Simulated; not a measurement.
# What r²SCAN and CCSD(T) cost for C3H8F2OSi2

C3H8F2OSi2 (SMILES FCC1C[SiH](F)O[SiH2]1) has 16 atoms, and is taken here as neutral and with spin multiplicity 1. A run at the CCSD(T)/def2-SVP level (160 basis functions) finished in 63 s, on 4 threads of an Arm Neoverse V1.

Neighbour distances include: Si–F 1.63 Å, Si–O 1.66 to 1.69 Å, Si–C 1.89 to 1.92 Å, C–F 1.39 Å. Single points, run with an electronic-structure code. Hardware for each run: 4 threads of an Arm Neoverse V1.

| Method | Basis | Energy (hartree) | Correlation energy (hartree) | Wall time | Notes |
| --- | --- | --- | --- | --- | --- |
| MP2 | def2-TZVPP (382 functions) | −971.70620 | −1.47487 | 15 s | 16 frozen orbitals |
| CCSD(T) | def2-SVP (160 functions) | −970.78277 | −1.24766 | 63 s | 16 frozen orbitals |

No cost ratio is given, since the runs differ in settings.

Another geometry was used too. Neighbour distances include: Si–F 1.61 Å, Si–O 1.62 to 1.65 Å, Si–C 1.90 to 1.92 Å, C–F 1.38 Å. Single point, run with an electronic-structure code. Settings: def2-SVP (160 functions); no search from other starts. r²SCAN-D4 took 2.7 s on 4 threads of an Arm Neoverse V1. Result: energy −972.44596 hartree.

The CCSD(T)/def2-SVP run was launched with `dft run input.yaml --threads 4 --pin off --max-ram 7830MiB --events-out events.jsonl --progress --plain --runs-dir runs`.

Times are wall-clock times, each measured once on a host shared with other jobs, which makes it rough. The times of the program are those of a development build of December 2026. Unless noted, its times include a search for a lower state from other starts. The results hold for the settings shown, and need not be converged.
